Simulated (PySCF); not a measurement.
How long does PBE0 take for C2H11BN2O?

C2H11BN2O (SMILES COC[NH2+][BH2-]N) has 17 atoms, and is taken here as neutral and with spin multiplicity 1. An NMR calculation at the PBE0/pcSseg-1 level (157 basis functions) took 39 s in PySCF, on 1 thread of an Arm Neoverse N1. Every run below took under a minute.

Neighbour distances include: C–O 1.38 to 1.41 Å, C–N 1.46 Å, B–N 1.48 to 1.76 Å, N–H 1.01 Å. NMR calculations, computed with PySCF 2.14.0 (with in-house routines). Settings: density fitting. Hardware for each run: 1 thread of an Arm Neoverse N1.

Method    Basis                     Mean C shielding (ppm)  Mean H shielding (ppm)  HOMO–LUMO gap (eV)  Wall time  Notes
PBE0      pcSseg-1 (157 functions)  118.8                   28.81                   6.91                39 s       also field gradients and fields on a grid
X3LYP     cc-pVDZ (139 functions)   130.6                   29.02                   6.55                30 s       also fields on a grid
mPW1PW91  pcSseg-1 (157 functions)  118.0                   28.83                   7.35                37 s       continuum solvent, benzene

No ratio to PBE0/pcSseg-1 is drawn for X3LYP/cc-pVDZ or mPW1PW91/pcSseg-1, since the runs differ in settings.

Times are wall-clock times, each measured once on a host shared with other jobs, which makes it rough. The results hold for the settings shown, and need not be converged.
